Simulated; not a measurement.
How long does PBE0 take for COs?

COs has 2 atoms, and is taken here with a charge of +1 and with spin multiplicity 2. A run at the PBE0-D4/def2-SVP level (46 basis functions) finished in 3.6 s, on 2 threads of a virtual AMD Turin (Zen 5). Every run below took under a minute.

Neighbour distances: Os–C 1.63 Å. Single points, computed with an electronic-structure code. Settings: unrestricted; core potential. Each one ran with 2 threads of a virtual AMD Turin (Zen 5).

Method     Basis                    Energy (hartree)  Wall time  Notes
LDA        def2-TZVPP               −127.82572        7.0 s
PBE-D4     def2-TZVPP               −128.33720        13 s
r²SCAN-D4  def2-TZVPP               −128.35580        7.2 s
B3LYP-D4   def2-TZVPP               −128.36540        6.7 s
PBE0-D4    def2-SVP (46 functions)  −128.21769        3.6 s
ωB97M-V    def2-TZVPP               −128.22674        14 s
B2PLYP     def2-TZVPP               −128.18297        12 s       1 frozen orbital

No ratio to PBE-D4/def2-TZVPP is drawn for the higher levels, because of different settings or searches for a lower state. ⟨S²⟩ of the unrestricted determinant reaches 1.36, against 0.75 for a pure spin state.

The PBE0-D4/def2-SVP run was launched with:
    dft run input.yaml --threads 2 --pin off --max-ram 5120MiB --backend cpu --events-out ev --progress --plain --runs-dir out

Times are wall-clock times, each measured once on a host shared with other jobs, which makes it rough. The times of the program are those of a development build of December 2026. Unless noted, its times include a search for a lower state from other starts. Results belong to these settings; their convergence is not shown here.
